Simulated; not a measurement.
# Hf7AlO15: results and run times by method

The system is a supercell of composition Hf7AlO15 with a charge of +1 per cell. A run at the HSE06 level (23 atoms, 1×1×1 shifted k mesh) needed 10 s, on 8 threads of an AMD EPYC 9R45 (Zen 5). Every run below took under a minute.

Cell: 23 atoms, edges of 7.192, 7.352 and 7.330 Å, angles of 58.7°, 60.8° and 60.5°, 11.91 Å³ per atom. Single points with forces, run with an electronic-structure code. Settings: no spin polarisation.
- PBE (plane waves to 420 eV with PAW (an earlier set); 2×2×2 shifted mesh): 2.2 s on 8 threads of an AMD EPYC 9R45 (Zen 5); gap 3.81 eV, largest force 0.381 eV/Å
- r²SCAN (plane waves to 500 eV with PAW (an earlier set); 1×1×1 shifted mesh): 1.8 s on 8 threads of an AMD EPYC 9R45 (Zen 5); gap 4.18 eV, largest force 0.196 eV/Å
- HSE06 (plane waves to 420 eV with PAW (an earlier set); 1×1×1 shifted mesh): 10 s on 8 threads of an AMD EPYC 9R45 (Zen 5); gap 5.31 eV, largest force 0.282 eV/Å
- HSE06 (plane waves to 420 eV with PAW (an earlier set); 1×1×1 shifted mesh): 18 s on one NVIDIA H100 GPU and 2 threads of an AMD EPYC 7R13 (Zen 3); gap 5.31 eV, largest force 0.282 eV/Å

No ratio to PBE is drawn for r²SCAN, HSE06 (CPU) or HSE06 (GPU), since the runs differ in hardware or settings.

The HSE06 (CPU) run was launched with `dft run input.yaml --threads 8 --pin off --max-ram 19783MiB --backend cpu --events-out ev --progress --plain --runs-dir out`.

Times are wall-clock times, each measured once on a shared host, where other jobs can slow it. Other jobs may have used the GPU too. The times of the program are those of a development build of December 2026. Gaps lie between the cell's highest filled and lowest empty level on the k mesh. The 1×1×1 mesh is coarse, and a denser one would cost more. The results hold for the settings shown, and need not be converged.
